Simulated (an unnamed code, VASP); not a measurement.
How long does HSE06 take for Ga27P26O?

The system is a supercell of composition Ga27P26O. A run at the HSE06 level (54 atoms, 1×1×1 shifted k mesh) took 45 s in the unnamed code, on one NVIDIA H100 GPU and 4 threads of an AMD EPYC 7R13 (Zen 3), building on an earlier run.

Cell: 54 atoms, edges of 11.565 Å, angles of 60°, 20.25 Å³ per atom. Single points with forces, computed with the unnamed code. Settings: spin-polarised; total moment held. Each run used one NVIDIA H100 GPU and 4 threads of an AMD EPYC 7R13 (Zen 3).

Method  Basis                         k mesh         Gap (eV)  Largest force (eV/Å)  Net moment (μB)  Wall time  Notes
r²SCAN  PAW (an earlier set), 500 eV  2×2×2 shifted  none      0.030                 1.00             6.4 s
HSE06   PAW (an earlier set), 420 eV  1×1×1 shifted  0.61      0.185                 1.00             45 s       started from an earlier run; also populations, field gradients and analysis of states

No cost ratio is given, since the runs differ in settings. At one k point in this cell, the results of HSE06 may be off.

Another structure of this composition: 54 atoms, edges of 11.562 Å, angles of 60°, 20.24 Å³ per atom. Single point with forces, stress, populations and fields on a grid, computed with VASP 6.6.1. Settings: plane waves to 520 eV with PAW (Ga_d, O, P); a 1×1×1 k mesh; spin-polarised; PBE. Result: pressure 2.9 GPa, largest force 0.065 eV/Å, net moment 0.95 μB.

Each time is the wall time of a single run on a host shared with other jobs, which makes it rough. Other jobs may have used the GPU too. The times of the unnamed code are those of a development build of December 2026. With spin, its times can include a search for a lower state. Gaps lie between the cell's highest filled and lowest empty level on the k mesh. The results hold for the settings shown, and need not be converged.
